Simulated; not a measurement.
# BaAuSn3 at 3 levels of theory: results, times and hardware

The system is a crystal of composition BaAuSn3. A relaxation of cell and atoms at the r²SCAN level (5 atoms, 10×10×10 k mesh) finished in 3.2 min, on 2 threads of an Intel Xeon 6975P-C (Granite Rapids). Every run below took under ten minutes.

Starting cell: 5 atoms, space group I4mm, edges of 6.584 Å, angles of 135.4°, 135.4° and 64.9°, 27.75 Å³ per atom. Relaxations of cell and atoms, run with an electronic-structure code. Settings: no spin polarisation.
- PBE (plane waves to 420 eV with PAW; 10×10×10 mesh): 5.9 min on 1 thread of an Arm Neoverse V2; relaxed volume 29.42 Å³/atom, no gap
- PBEsol (plane waves to 420 eV with PAW; 14×14×14 mesh): 2.9 min on 2 threads of an Intel Xeon 6975P-C (Granite Rapids); relaxed volume 27.75 Å³/atom, no gap
- r²SCAN (plane waves to 500 eV with PAW; 10×10×10 mesh): 3.2 min on 2 threads of an Intel Xeon 6975P-C (Granite Rapids); relaxed volume 28.62 Å³/atom, no gap

No ratio to PBE is drawn for r²SCAN, since the runs differ in hardware and settings.

The r²SCAN run was launched with `dft run input.yaml --threads 2 --pin off --max-ram 5120MiB --backend cpu --events-out ev --progress --plain --runs-dir out`.

Each time is the wall time of a single run on a shared host, where other jobs can slow it. The times of the program are those of a development build of December 2026. Results belong to these settings; their convergence is not shown here.
